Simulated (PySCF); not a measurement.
# Timings for C6H6ClFO: KT2 and PBE0

C6H6ClFO (SMILES COC1=C(Cl)C(F)=CC1) has 15 atoms, and is taken here as neutral and with spin multiplicity 1. An NMR calculation at the PBE0/pcSseg-1 level (190 basis functions) took 25 s in PySCF, on 1 thread of an Arm Neoverse V2.

Neighbour distances include: C–Cl 1.73 Å, C–F 1.34 Å, C–O 1.34 to 1.42 Å, C–C 1.34 to 1.51 Å. NMR calculations, run with PySCF 2.14.0 (with in-house routines). Settings: pcSseg-1 (190 functions); density fitting. Each run used 1 thread of an Arm Neoverse V2.

| Method | Mean C shielding (ppm) | Mean H shielding (ppm) | HOMO–LUMO gap (eV) | Wall time | Notes |
| --- | --- | --- | --- | --- | --- |
| KT2 | 86.0 | 27.62 | 3.56 | 34 s |  |
| PBE0 | 81.3 | 27.72 | 5.52 | 25 s | also field gradients |

No cost ratio is given, since the runs differ in settings.

Times are wall-clock times, each measured once on a host shared with other jobs, which makes it rough. Results belong to these settings; their convergence is not shown here.
